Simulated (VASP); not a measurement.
# What PBE and r²SCAN cost for Au4

The system is a slab of composition Au4. A run at the r²SCAN level (4 atoms, 12×12×1 k mesh) took 5.1 min in VASP, with 1 MPI rank on an Intel Xeon 6975P-C (Granite Rapids). Every run below took under ten minutes.

Starting cell: 4 atoms, edges of 2.940, 4.158 and 19.410 Å, angles of 90°. Relaxation of the atoms, computed with VASP 6.6.1. Settings: plane waves to 520 eV with PAW (Au); a 12×8×1 k mesh; no spin polarisation. PBE took 9.7 min with 4 MPI ranks on a virtual AMD Turin. Result: no gap.

A busy host probably lengthened the run of PBE.

Another structure of this composition: 4 atoms, edges of 2.916, 2.916 and 24.143 Å, angles of 90°, 90° and 120°. Single point with forces and stress, computed with VASP 6.6.1. Settings: plane waves to 520 eV with PAW (Au); a 12×12×1 k mesh; no spin polarisation. r²SCAN took 5.1 min with 1 MPI rank on an Intel Xeon 6975P-C (Granite Rapids). Result: no gap, largest force 0.030 eV/Å.

The time of r²SCAN includes a first step with PBE, which took 37 s.

Each step of the r²SCAN run was launched with `mpirun -np 1 vasp_std > vasp.out`.

Times are wall-clock times, each measured once on a host shared with other jobs, which makes it rough. The results hold for the settings shown, and need not be converged.
